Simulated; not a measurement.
# In32O46Cl2 at 2 levels of theory: results, times and hardware

The system is a supercell of composition In32O46Cl2. A run at the HSE06 level (80 atoms, 1×1×1 shifted k mesh) took 24 s, on one NVIDIA GB200 GPU and 8 threads of an Arm Neoverse V2. Every run below took under a minute.

Cell: 80 atoms, edges of 10.161 Å, angles of 90°, 13.12 Å³ per atom. Single point with forces, populations and analysis of states, computed with an electronic-structure code. Settings: plane waves to 420 eV with PAW; a 1×1×1 shifted k mesh; no spin polarisation; symmetry off. HSE06 took 24 s on one NVIDIA GB200 GPU and 8 threads of an Arm Neoverse V2. Result: gap 1.57 eV, largest force 0.203 eV/Å.

At one k point in this cell, the results of HSE06 may be off.

Starting cell: 80 atoms, edges of 10.161 Å, angles of 90°, 13.12 Å³ per atom. Its atoms' positions may differ from those above. Relaxation of the atoms, computed with an electronic-structure code. Further output: populations. Settings: plane waves to 420 eV with PAW; a 1×1×1 shifted k mesh; no spin polarisation; symmetry off. PBEsol took 4.5 s on one NVIDIA GB200 GPU and 8 threads of an Arm Neoverse V2. Result: gap 1.33 eV.

The HSE06 run was launched with `dft run in.yaml --threads 8 --pin off --max-ram 118750MiB --runs-dir r --events-out ev --progress --plain --backend cuda --devices 0, --max-vram 170GiB`.

Each time is the wall time of a single run on a shared host, where other jobs can slow it. Other jobs may have used the GPU too. The times of the program are those of a development build of December 2026. Gaps lie between the cell's highest filled and lowest empty level on the k mesh. The results hold for the settings shown, and need not be converged.
